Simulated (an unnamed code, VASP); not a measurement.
# How long does HSE06 take for Ta4S9Br8?

The system is a periodic cell of composition Ta4S9Br8. A run at the HSE06 level (21 atoms, 2×2×2 k mesh) took 4.6 min in the unnamed code, on 6 threads of an AMD EPYC 9R14 (Zen 4).

Cell: 21 atoms, space group I4mm, edges of 9.933 Å, angles of 97.5°, 97.5° and 137.7°, 29.28 Å³ per atom. Single points with forces, stress, DOS, Bader charges, populations and fields on a grid, run with the unnamed code. Settings: no spin polarisation. Hardware for each run: 6 threads of an AMD EPYC 9R14 (Zen 4).
- r²SCAN (plane waves to 500 eV with PAW (an earlier set); 6×6×6 mesh; also bands on a path): 2.8 min; gap 1.42 eV, pressure 0.0 GPa, largest force 0.010 eV/Å
- HSE06 (plane waves to 420 eV with PAW (an earlier set); 2×2×2 mesh; also bands on a path): 4.6 min; gap 1.88 eV, pressure −0.3 GPa, largest force 0.253 eV/Å
- PBE0 (plane waves to 420 eV with PAW (an earlier set); 2×2×2 mesh): 1.9 min; gap 2.56 eV, pressure −0.4 GPa, largest force 0.265 eV/Å

No ratio to r²SCAN is drawn for HSE06 or PBE0, since the runs differ in settings.

Starting cell: 21 atoms, space group I4mm, edges of 9.675 Å, angles of 97.4°, 97.4° and 137.8°, 27.03 Å³ per atom. Relaxation of cell and atoms, run with the unnamed code. Settings: plane waves to 500 eV with PAW (an earlier set); a 4×4×4 k mesh; no spin polarisation. r²SCAN took 2.2 min on 6 threads of an AMD EPYC 9R14 (Zen 4). Result: relaxed volume 29.28 Å³/atom, gap 1.42 eV.

Cell: 21 atoms, space group I4mm, edges of 9.933 Å, angles of 97.5°, 97.5° and 137.7°, 29.28 Å³ per atom. Single point with forces, stress and fields on a grid, run with VASP 6.6.1. Settings: plane waves to 400 eV with PAW (Br, S, Ta_pv); a 2×2×2 k mesh; no spin polarisation; HSE06 (PRECFOCK = Fast) on one NVIDIA H100 GPU and 4 MPI ranks on an AMD EPYC 7R13 (Zen 3). Result: gap 1.87 eV, pressure −0.7 GPa, largest force 0.466 eV/Å.

The HSE06 (unnamed code) run was launched with `dft run input.yaml --threads 6 --pin off --max-ram 14336MiB --backend cpu --events-out ev --progress --plain --runs-dir out`.

Each time is the wall time of a single run on a host shared with other jobs, which makes it rough. The unnamed code was a development build of December 2026, and later builds may differ in speed. Gaps are read on the k mesh, which can miss the band edges. The results hold for the settings shown, and need not be converged.
